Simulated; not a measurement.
# Timings for Au2Ga3: PBEsol and r²SCAN

The system is a crystal of composition Au2Ga3. A relaxation of cell and atoms at the r²SCAN level (5 atoms, 6×6×4 k mesh) finished in 1.8 min, on 1 thread of an Intel Xeon Platinum 8259CL (Cascade Lake).

Starting cell: 5 atoms, space group P-3m1, edges of 4.150, 4.150 and 5.048 Å, angles of 90°, 90° and 120°, 15.06 Å³ per atom. Relaxation of cell and atoms, run with an electronic-structure code. Settings: plane waves to 500 eV with PAW; a 6×6×4 k mesh; no spin polarisation. r²SCAN took 1.8 min on 1 thread of an Intel Xeon Platinum 8259CL (Cascade Lake). Result: relaxed volume 18.91 Å³/atom, no gap.

Starting cell: 5 atoms, space group P-3m1, edges of 4.270, 4.270 and 5.851 Å, angles of 90°, 90° and 120°, 18.48 Å³ per atom. Relaxation of cell and atoms, run with an electronic-structure code. Settings: plane waves to 420 eV with PAW; a 12×12×6 k mesh; no spin polarisation. PBEsol took 2.1 min on 1 thread of an Arm Neoverse V2. Result: relaxed volume 18.59 Å³/atom, no gap.

The r²SCAN run was launched with `dft run input.yaml --threads 1 --pin off --max-ram 2560MiB --backend cpu --events-out ev --progress --plain --runs-dir out`.

Each time is the wall time of a single run on a shared host, where other jobs can slow it. The times of the program are those of a development build of December 2026. Results belong to these settings; their convergence is not shown here.
